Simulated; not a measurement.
# Sn4O6 at 3 levels of theory: results, times and hardware

Sn4O6 has 10 atoms, and is taken here with a charge of +1 and with spin multiplicity 2. A run at the PBE0-D4/def2-TZVP level (386 basis functions) finished in 39 s, on 4 threads of an Intel Xeon at 2.6 GHz, building on an earlier run. Every run below took under a minute.

Neighbour distances: Sn–O 1.98 to 2.51 Å, O–O 1.33 to 1.40 Å. Single points, computed with an electronic-structure code. Settings: def2-TZVP (386 functions); unrestricted; no search from other starts; core potential; started from an earlier run. Hardware for each run: 4 threads of an Intel Xeon at 2.6 GHz.

| Method | Energy (hartree) | Wall time | Notes |
| --- | --- | --- | --- |
| PBE-D4 | −1308.19800 | 15 s | also forces |
| r²SCAN-D4 | −1308.71987 | 26 s |  |
| PBE0-D4 | −1308.14557 | 39 s |  |

No ratio to PBE-D4 is drawn for r²SCAN-D4 or PBE0-D4, since the runs differ in settings.

The PBE0-D4 run was launched with `dft run in.yaml --threads 4 --pin off --events-out ev --progress --plain --max-ram 6963MiB`.

Times are wall-clock times, each measured once on a shared host, where other jobs can slow it. The program was a development build of December 2026, and later builds may differ in speed. Results belong to these settings; their convergence is not shown here.
